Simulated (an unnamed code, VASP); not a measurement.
# PtPb3S4 at 2 levels of theory: results, times and hardware

The system is a crystal of composition PtPb3S4. A relaxation of cell and atoms at the r²SCAN+rVV10 level (8 atoms, 6×6×6 k mesh) needed 38 s in the unnamed code, on 4 threads of an Arm Neoverse V2.

Starting cell: 8 atoms, space group I-43m, edges of 6.070 Å, angles of 109.5°, 21.52 Å³ per atom. Relaxation of cell and atoms, computed with the unnamed code. Settings: plane waves to 500 eV with PAW; a 6×6×6 k mesh; no spin polarisation. r²SCAN+rVV10 took 38 s on 4 threads of an Arm Neoverse V2. Result: relaxed volume 22.11 Å³/atom, no gap.

The cell is the same as at the start above. Single point with forces and stress, run with VASP 6.6.1. Settings: plane waves to 500 eV with PAW (Pb_d, Pt, S); a 4×4×4 k mesh; no spin polarisation; PBEsol, with 1 MPI rank on an AMD EPYC (Zen 5). Result: no gap, pressure −0.1 GPa.

The r²SCAN+rVV10 run was launched with `dft run input.yaml --threads 4 --pin off --max-ram 4608MiB --backend cpu --events-out ev --progress --plain --runs-dir out`.

Each time is the wall time of a single run on a host shared with other jobs, which makes it rough. The unnamed code was a development build of December 2026, and later builds may differ in speed. The results hold for the settings shown, and need not be converged.
